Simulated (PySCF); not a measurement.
# The cost of calculations on C8H12

C8H12 (SMILES C#CC=C(CC)CC) has 20 atoms, and is taken here as neutral and with spin multiplicity 1. A run at the ωB97X-D3(BJ)/ma-def2-TZVP level (352 basis functions) finished in 50 s in PySCF, on 1 thread of an Arm Neoverse V1. Every run below took under a minute.

Neighbour distances: C–C 1.22 to 1.53 Å, C–H 1.07 to 1.10 Å. TDDFT calculation with polarisability, run with PySCF 2.14.0 (with in-house routines). Settings: def2-SVPD (256 functions); density fitting. CAM-B3LYP (6 singlets) took 54 s on 1 thread of an Arm Neoverse V1. Result: lowest singlet excitation 5.44 eV, HOMO–LUMO gap 8.20 eV.

The geometry is the same as above. Single point with fields on a grid, computed with PySCF 2.14.0 (with in-house routines). Settings: ma-def2-TZVP (352 functions); density fitting. ωB97X-D3(BJ) took 50 s on 1 thread of an Arm Neoverse V1. Result: energy −312.27775 hartree, HOMO–LUMO gap 9.77 eV, dipole 1.28 D.

Each time is the wall time of a single run on a host shared with other jobs, which makes it rough. The results hold for the settings shown, and need not be converged.
